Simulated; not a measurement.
# CH3AlGeSi: results and run times by method

CH3AlGeSi has 7 atoms, and is taken here as neutral and with spin multiplicity 1. A run at the CCSD(T)/def2-SVP level (97 basis functions) needed 15 s, on 1 thread of an Intel Xeon at 2.5 GHz (Skylake/Cascade Lake). Every run below took under a minute.

Neighbour distances include: Ge–Si 2.33 Å, Al–Ge 2.51 Å, Al–Si 2.64 Å, Si–C 1.78 Å. Single points, run with an electronic-structure code. Each one ran with 1 thread of an Intel Xeon at 2.5 GHz (Skylake/Cascade Lake).
- MP2 (def2-TZVPP, 205 functions; 20 frozen orbitals): 20 s; energy −2646.37187 hartree, correlation energy −0.58666 hartree
- CCSD(T) (def2-SVP, 97 functions; 20 frozen orbitals): 15 s; energy −2645.84444 hartree, correlation energy −0.55370 hartree

No cost ratio is given, since the runs differ in settings.

Another geometry was used too. Neighbour distances include: Ge–Si 2.34 Å, Al–Ge 2.48 Å, Al–Si 2.76 Å, Si–C 1.82 Å. Single point, computed with an electronic-structure code. Settings: def2-SVP (97 functions); no search from other starts. r²SCAN-D4 took 5.7 s on 1 thread of an Intel Xeon at 2.5 GHz (Skylake/Cascade Lake). Result: energy −2648.23142 hartree, HOMO–LUMO gap 1.88 eV.

The CCSD(T)/def2-SVP run was launched with `dft run input.yaml --threads 1 --pin off --max-ram 2610MiB --events-out events.jsonl --progress --plain --runs-dir runs`.

Times are wall-clock times, each measured once on a host shared with other jobs, which makes it rough. The program was a development build of December 2026, and later builds may differ in speed. Unless noted, its times include a search for a lower state from other starts. Results belong to these settings; their convergence is not shown here.
